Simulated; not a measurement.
# How long does r²SCAN take for CH9NSbSi?

CH9NSbSi (SMILES C[NH2+][SbH][SiH3]) has 13 atoms, and is taken here with a charge of +1 and with spin multiplicity 1. A run at the r²SCAN-D4/def2-SVP level (117 basis functions) needed 2.2 s, on 2 threads of an Arm Neoverse V2. Every run below took under ten seconds.

Neighbour distances include: Si–Sb 2.64 Å, Sb–N 2.32 Å, C–N 1.46 Å, Sb–H 1.71 Å. Single points, run with an electronic-structure code. Each one ran with 2 threads of an Arm Neoverse V2.

| Method | Basis | Energy (hartree) | Wall time | Notes |
| --- | --- | --- | --- | --- |
| r²SCAN-D4 | def2-SVP (117 functions) | −627.60948 | 2.2 s | no search from other starts; core potential |
| HF | STO-3G (55 functions) | −6633.23762 | 0.36 s |  |

No cost ratio is given, since the runs differ in settings.

The r²SCAN-D4/def2-SVP run was launched with `dft run input.yaml --threads 2 --pin off --max-ram 4350MiB --events-out events.jsonl --progress --plain --runs-dir runs`.

Times are wall-clock times, each measured once on a host shared with other jobs, which makes it rough. The program was a development build of December 2026, and later builds may differ in speed. Unless noted, its times include a search for a lower state from other starts. The results hold for the settings shown, and need not be converged.
